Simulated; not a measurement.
Timings for CH2AlISi: HF and r²SCAN

CH2AlISi has 6 atoms, and is taken here as neutral and with spin multiplicity 1. A run at the r²SCAN-D4/def2-SVP level (86 basis functions) needed 2.7 s, on 1 thread of an Arm Neoverse V1. Every run below took under ten seconds.

Neighbour distances include: Si–I 2.46 Å, Al–Si 2.88 Å, Si–C 1.72 Å, Al–C 1.96 Å. Single points, run with an electronic-structure code. Each one ran with 1 thread of an Arm Neoverse V1.

Method     Basis                    Energy (hartree)  Wall time  Notes
r²SCAN-D4  def2-SVP (86 functions)  −868.65902        2.7 s      no search from other starts; core potential
HF         STO-3G (52 functions)    −7413.68368       0.70 s

No cost ratio is given, since the runs differ in settings.

The r²SCAN-D4/def2-SVP run was launched with:
    dft run input.yaml --threads 1 --pin off --max-ram 2610MiB --events-out events.jsonl --progress --plain --runs-dir runs

Times are wall-clock times, each measured once on a host shared with other jobs, which makes it rough. The times of the program are those of a development build of December 2026. Unless noted, its times include a search for a lower state from other starts. Results belong to these settings; their convergence is not shown here.
